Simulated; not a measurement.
# C32H12ClCoF4N8 at 5 levels of theory: results, times and hardware

C32H12ClCoF4N8 has 58 atoms, and is taken here as neutral and with spin multiplicity 5, which need not be its ground state. A run at the PBE0-D4/def2-SVP level (725 basis functions) needed 41 s, on one NVIDIA H100 GPU and 4 threads of an AMD EPYC 7R13 (Zen 3), building on an earlier run.

Neighbour distances include: Co–Cl 2.16 Å, Co–N 2.03 Å, C–F 1.34 Å, C–N 1.33 to 1.38 Å. Single points, run with an electronic-structure code. Settings: def2-SVP (725 functions); unrestricted; no search from other starts; density fitting; started from an earlier run. Each one ran with one NVIDIA H100 GPU and 4 threads of an AMD EPYC 7R13 (Zen 3).

| Method | Energy (hartree) | Wall time |
| --- | --- | --- |
| PBE-D4 | −3902.76407 | 35 s |
| r²SCAN-D4 | −3904.32360 | 49 s |
| HF | −3891.29853 | 54 s |
| LC-ωPBE | −3903.55601 | 75 s |
| PBE0-D4 | −3902.81932 | 41 s |

No ratio to PBE-D4 is drawn for r²SCAN-D4, LC-ωPBE or PBE0-D4, because of a start from an earlier run. ⟨S²⟩ of the unrestricted determinant reaches 9.63, against 6.00 for a pure spin state. A busy host probably lengthened these runs.

The PBE0-D4 run was launched with `dft run in.yaml --threads 4 --pin off --events-out ev --progress --plain --max-ram 66560MiB --backend cuda --devices 0, --max-vram 37GiB`.

Each time is the wall time of a single run on a host shared with other jobs, which makes it rough. Other jobs may have used the GPU too. The times of the program are those of a development build of December 2026. Results belong to these settings; their convergence is not shown here.
